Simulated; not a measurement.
# What HF and r²SCAN cost for C2H6CuIn

C2H6CuIn has 10 atoms, and is taken here as neutral and with spin multiplicity 1. A run at the r²SCAN-D4/def2-SVP level (115 basis functions) finished in 3.6 s, on 2 threads of an Arm Neoverse V2. Every run below took under ten seconds.

Neighbour distances include: Cu–In 3.31 Å, Cu–C 2.10 to 2.12 Å, C–C 1.35 Å, Cu–H 1.48 Å. No bond of normal length joins C2H5CuIn and H, which come within 2.22 Å. Single points, run with an electronic-structure code. Each one ran with 2 threads of an Arm Neoverse V2.
- r²SCAN-D4 (def2-SVP, 115 functions; no search from other starts; core potential): 3.6 s; energy −1910.13111 hartree
- HF (STO-3G, 61 functions): 4.8 s; energy −7381.28449 hartree

No ratio is drawn from the two times, since the runs differ in settings.

The r²SCAN-D4/def2-SVP run was launched with `dft run input.yaml --threads 2 --pin off --max-ram 4350MiB --events-out events.jsonl --progress --plain --runs-dir runs`.

Each time is the wall time of a single run on a host shared with other jobs, which makes it rough. The program was a development build of December 2026, and later builds may differ in speed. Unless noted, its times include a search for a lower state from other starts. Results belong to these settings; their convergence is not shown here.
